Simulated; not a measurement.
# What PBE and HSE06 cost for MgLa35O53

The system is a supercell of composition MgLa35O53 with a charge of −1 per cell. A run at the HSE06 level (89 atoms, 1×1×1 k mesh) needed 14 min, on 8 threads of an Intel Xeon at 2.5 GHz (Skylake/Cascade Lake), building on an earlier run.

Cell: 89 atoms, edges of 11.822, 11.822 and 12.376 Å, angles of 90°, 90° and 120°, 16.83 Å³ per atom. Single points with forces, computed with an electronic-structure code. Settings: no spin polarisation.

| Method | Basis | k mesh | Gap (eV) | Largest force (eV/Å) | Wall time | Hardware | Notes |
| --- | --- | --- | --- | --- | --- | --- | --- |
| PBE | PAW (an earlier set), 420 eV | 2×2×2 shifted | 1.05 | 0.074 | 4.0 min | 8 threads, Intel Xeon at 2.5 GHz (Skylake/Cascade Lake) | started from an earlier run; also populations and analysis of states |
| r²SCAN | PAW (an earlier set), 500 eV | 1×1×1 | 1.23 | 0.248 | 95 s | 8 threads, Intel Xeon at 2.5 GHz (Skylake/Cascade Lake) |  |
| HSE06 | PAW (an earlier set), 420 eV | 1×1×1 | 1.79 | 0.253 | 14 min | 8 threads, Intel Xeon at 2.5 GHz (Skylake/Cascade Lake) | started from an earlier run; also populations and analysis of states |
| HSE06 | PAW (an earlier set), 420 eV | 1×1×1 | 1.79 | 0.252 | 33 s | 1 × NVIDIA H100 + 4 threads, AMD EPYC 7R13 (Zen 3) | started from an earlier run; also populations and analysis of states |

No ratio to PBE is drawn for r²SCAN, HSE06 (CPU) or HSE06 (GPU), since the runs differ in hardware or settings.

The HSE06 (CPU) run was launched with `dft run input.yaml --threads 8 --pin off --max-ram 19783MiB --backend cpu --events-out ev --progress --plain --runs-dir out`.

Each time is the wall time of a single run on a host shared with other jobs, which makes it rough. Other jobs may have used the GPU too. The program was a development build of December 2026, and later builds may differ in speed. Gaps lie between the cell's highest filled and lowest empty level on the k mesh. The results hold for the settings shown, and need not be converged.
